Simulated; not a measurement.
# The cost of calculations on TiSb2

The system is a crystal of composition TiSb2. A relaxation of cell and atoms at the r²SCAN level (6 atoms, 7×7×7 k mesh) finished in 81 s, on 2 threads of an Intel Xeon Platinum 8259CL (Cascade Lake).

Starting cell: 6 atoms, space group I4/mcm, edges of 5.535 Å, angles of 106°, 106° and 116.6°, 21.51 Å³ per atom. Relaxations of cell and atoms, computed with an electronic-structure code. Settings: no spin polarisation.

| Method | Basis | k mesh | Relaxed volume (Å³/atom) | Gap (eV) | Wall time | Hardware |
| --- | --- | --- | --- | --- | --- | --- |
| LDA | PAW (an earlier set), 420 eV | 7×7×7 | 20.46 | none | 52 s | 2 threads, Intel Xeon Platinum 8259CL (Cascade Lake) |
| PBE | PAW (an earlier set), 420 eV | 7×7×7 | 21.90 | none | 46 s | 2 threads, Intel Xeon Platinum 8259CL (Cascade Lake) |
| r²SCAN | PAW (an earlier set), 500 eV | 7×7×7 | 21.69 | none | 81 s | 2 threads, Intel Xeon Platinum 8259CL (Cascade Lake) |
| r²SCAN | PAW, 500 eV | 8×8×8 | 21.68 | none | 2.5 min | 4 threads, Intel Xeon at 2.5 GHz (Skylake/Cascade Lake) |

No ratio to PBE is drawn for r²SCAN (7×7×7 mesh) or r²SCAN (8×8×8 mesh), since the runs differ in hardware or settings.

The r²SCAN (7×7×7 mesh) run was launched with `dft run input.yaml --threads 2 --pin off --max-ram 5632MiB --backend cpu --events-out ev --progress --plain --runs-dir out`.

Times are wall-clock times, each measured once on a shared host, where other jobs can slow it. The times of the program are those of a development build of December 2026. Results belong to these settings; their convergence is not shown here.
